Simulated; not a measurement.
# The cost of calculations on Tl3InO3

The system is a crystal of composition Tl3InO3. A relaxation of cell and atoms at the r²SCAN+rVV10 level (7 atoms, 6×6×6 k mesh) needed 62 s, on 4 threads of an Arm Neoverse V1. Every run below took under five minutes.

Starting cell: 7 atoms, space group R3m, edges of 5.439 Å, angles of 108.2°, 18.51 Å³ per atom. Relaxation of cell and atoms, computed with an electronic-structure code. Further output: fields on a grid. Settings: plane waves to 500 eV with PAW; a 6×6×6 k mesh; no spin polarisation. r²SCAN+rVV10 took 62 s on 4 threads of an Arm Neoverse V1. Result: relaxed volume 18.50 Å³/atom, no gap.

Starting cell: 7 atoms, space group P1, edges of 5.495, 5.433 and 5.566 Å, angles of 108.5°, 108.1° and 108°, 19.08 Å³ per atom. Relaxation of cell and atoms, run with an electronic-structure code. Further output: fields on a grid. Settings: plane waves to 420 eV with PAW; a 4×4×4 k mesh; no spin polarisation. PBEsol took 3.2 min on 4 threads of an Arm Neoverse V1. Result: relaxed volume 19.92 Å³/atom, gap 0.71 eV.

The r²SCAN+rVV10 run was launched with `dft run input.yaml --threads 4 --pin off --max-ram 4608MiB --backend cpu --events-out ev --progress --plain --runs-dir out`.

Each time is the wall time of a single run on a host shared with other jobs, which makes it rough. The program was a development build of December 2026, and later builds may differ in speed. Gaps are read on the k mesh, which can miss the band edges. The results hold for the settings shown, and need not be converged.
